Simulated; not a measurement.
# What PBE and r²SCAN cost for Rb4Ge23

The system is a periodic cell of composition Rb4Ge23. A relaxation of cell and atoms at the r²SCAN level (54 atoms, 4×4×4 k mesh) needed 27 min, on 4 threads of an Intel Xeon at 2.5 GHz (Skylake/Cascade Lake).

Starting cell: 54 atoms, space group Pm-3n, edges of 10.955 Å, angles of 90°, 24.34 Å³ per atom. Relaxations of cell and atoms, run with an electronic-structure code. Settings: a 4×4×4 k mesh; no spin polarisation.
- PBE (plane waves to 420 eV with PAW): 6.9 min on 8 threads of an Arm Neoverse V2; relaxed volume 25.75 Å³/atom, no gap
- r²SCAN (plane waves to 500 eV with PAW): 27 min on 4 threads of an Intel Xeon at 2.5 GHz (Skylake/Cascade Lake); relaxed volume 24.55 Å³/atom, no gap

No ratio is drawn from the two times, since the runs differ in hardware and settings.

The r²SCAN run was launched with `dft run input.yaml --threads 4 --pin off --max-ram 8192MiB --backend cpu --events-out ev --progress --plain --runs-dir out`.

Each time is the wall time of a single run on a host shared with other jobs, which makes it rough. The times of the program are those of a development build of December 2026. Results belong to these settings; their convergence is not shown here.
